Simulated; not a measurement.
Timings for Ti2Al4: PBE and PBE0

Ti2Al4 has 6 atoms, and is taken here as neutral and with spin multiplicity 3, which need not be its ground state. A run at the PBE0-D4/def2-TZVP level (238 basis functions) needed 1.8 min, on 4 threads of an Arm Neoverse V1, building on an earlier run. Every run below took under five minutes.

Neighbour distances: Ti–Ti 2.40 Å, Ti–Al 2.66 to 2.98 Å, Al–Al 2.49 Å. Single points, computed with an electronic-structure code. Settings: def2-TZVP (238 functions); unrestricted; no search from other starts; started from an earlier run. Each one ran with 4 threads of an Arm Neoverse V1.

Method   Energy (hartree)  Wall time
PBE-D4   −2667.65203       21 s
PBE0-D4  −2667.71769       1.8 min

No cost ratio is given, because of a start from an earlier run. ⟨S²⟩ of the unrestricted determinant reaches 3.10, against 2.00 for a pure spin state.

The PBE0-D4 run was launched with:
    dft run in.yaml --threads 4 --pin off --events-out ev --progress --plain --max-ram 4787MiB

Each time is the wall time of a single run on a host shared with other jobs, which makes it rough. The times of the program are those of a development build of December 2026. Results belong to these settings; their convergence is not shown here.
